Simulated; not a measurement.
# How long does r²SCAN take for K2SnBr6?

The system is a crystal of composition K2SnBr6. A relaxation of cell and atoms at the r²SCAN+rVV10 level (9 atoms, 6×6×6 k mesh) needed 3.4 min, on 4 threads of an Arm Neoverse V1.

Starting cell: 9 atoms, space group I-42m, edges of 11.145 Å, angles of 147.4°, 147.4° and 46.8°, 44.50 Å³ per atom. Relaxation of cell and atoms, run with an electronic-structure code. Settings: plane waves to 500 eV with PAW; a 6×6×6 k mesh; no spin polarisation. r²SCAN+rVV10 took 3.4 min on 4 threads of an Arm Neoverse V1. Result: relaxed volume 42.49 Å³/atom, gap 1.50 eV.

Starting cell: 9 atoms, space group I-42m, edges of 10.550 Å, angles of 149.5°, 149.5° and 43.7°, 33.53 Å³ per atom. Relaxation of cell and atoms, run with an electronic-structure code. Settings: plane waves to 420 eV with PAW; a 6×6×6 k mesh; no spin polarisation. PBEsol took 3.3 min on 4 threads of an Arm Neoverse V1. Result: relaxed volume 44.50 Å³/atom, gap 1.21 eV.

The r²SCAN+rVV10 run was launched with `dft run input.yaml --threads 4 --pin off --max-ram 4608MiB --backend cpu --events-out ev --progress --plain --runs-dir out`.

Times are wall-clock times, each measured once on a host shared with other jobs, which makes it rough. The times of the program are those of a development build of December 2026. Gaps are read on the k mesh, which can miss the band edges. Results belong to these settings; their convergence is not shown here.
